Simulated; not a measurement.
# AlPH6O2 at 2 levels of theory: results, times and hardware

AlPH6O2 has 10 atoms, and is taken here as neutral and with spin multiplicity 1. A geometry optimisation at the PBE0-D4/6-31G* level (80 basis functions) finished in 62 s, on 1 thread of an Arm Neoverse V1. Every run below took under five minutes.

Neighbour distances at the start include: Al–P 2.29 Å, Al–O 1.71 Å, P–H 1.42 to 1.43 Å, O–H 0.96 Å. No bond of normal length joins AlPH4O2 and H2, which come within 2.63 Å. Geometry optimisation, computed with an electronic-structure code. Settings: 6-31G* (80 functions). PBE0-D4 took 62 s on 1 thread of an Arm Neoverse V1. Result: energy −737.47014 hartree, dipole 3.18 D.

Neighbour distances at the start include: Al–P 2.29 Å, Al–O 1.75 Å, P–H 1.45 Å, O–H 0.97 Å. No bond of normal length joins AlPH4O2 and H2, which come within 2.55 Å. Geometry optimisation, computed with an electronic-structure code. Settings: cc-pVDZ (94 functions). PBE took 34 s on 2 threads of an Arm Neoverse V1. Result: energy −737.45574 hartree, dipole 2.64 D.

The PBE0-D4/6-31G* run was launched with `dft run input.yaml --threads 1 --pin off --max-ram 2048MiB --backend cpu --events-out ev --progress --plain --runs-dir out`.

Each time is the wall time of a single run on a shared host, where other jobs can slow it. The times of the program are those of a development build of December 2026. Unless noted, its times include a search for a lower state from other starts. Results belong to these settings; their convergence is not shown here.
